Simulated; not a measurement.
# What PBE and r²SCAN cost for Ti3Sb

The system is a crystal of composition Ti3Sb. A relaxation of cell and atoms at the r²SCAN level (8 atoms, 8×8×8 k mesh) needed 8.6 min, on 1 thread of an Arm Neoverse V2.

Starting cell: 8 atoms, space group Pm-3n, edges of 5.231 Å, angles of 90°, 17.89 Å³ per atom. Relaxations of cell and atoms, computed with an electronic-structure code. Settings: an 8×8×8 k mesh.
- PBE (plane waves to 420 eV with PAW; no spin polarisation): 80 s on 1 thread of an Intel Xeon Platinum 8488C (Sapphire Rapids); relaxed volume 17.77 Å³/atom, no gap
- r²SCAN (plane waves to 500 eV with PAW; spin-polarised; also populations): 8.6 min on 1 thread of an Arm Neoverse V2; relaxed volume 17.85 Å³/atom, no gap, net moment 5.03 μB

No ratio is drawn from the two times, since the runs differ in hardware and settings.

The r²SCAN run was launched with `dft run input.yaml --threads 1 --pin off --max-ram 2560MiB --backend cpu --events-out ev --progress --plain --runs-dir out`.

Times are wall-clock times, each measured once on a host shared with other jobs, which makes it rough. The program was a development build of December 2026, and later builds may differ in speed. With spin, its times can include a search for a lower state. Some runs may not have reached the lowest state. The results hold for the settings shown, and need not be converged.
